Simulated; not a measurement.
# C3H12B2: results and run times by method

C3H12B2 has 17 atoms, and is taken here with a charge of +1 and with spin multiplicity 2. A run at the HSE06-D4/def2-TZVP level (227 basis functions) finished in 7.0 s, on 4 threads of an Arm Neoverse V1, building on an earlier run.

Neighbour distances: B–C 1.58 to 1.59 Å, B–B 1.82 Å, C–H 1.10 Å, B–H 1.21 to 1.35 Å. Single points, computed with an electronic-structure code. Settings: def2-TZVP (227 functions); unrestricted; no search from other starts. Each run used 4 threads of an Arm Neoverse V1.

| Method | Energy (hartree) | Wall time | Notes |
| --- | --- | --- | --- |
| PBE-D4 | −170.67943 | 4.4 s | started from an earlier run |
| HSE06-D4 | −170.69445 | 7.0 s | started from an earlier run |
| PBE0-D4 | −170.70659 | 7.0 s |  |

No ratio to PBE-D4 is drawn for HSE06-D4 or PBE0-D4, because of different settings or a start from an earlier run.

The HSE06-D4 run was launched with `dft run in.yaml --threads 4 --pin off --events-out ev --progress --plain --max-ram 4787MiB`.

Times are wall-clock times, each measured once on a shared host, where other jobs can slow it. The times of the program are those of a development build of December 2026. Results belong to these settings; their convergence is not shown here.
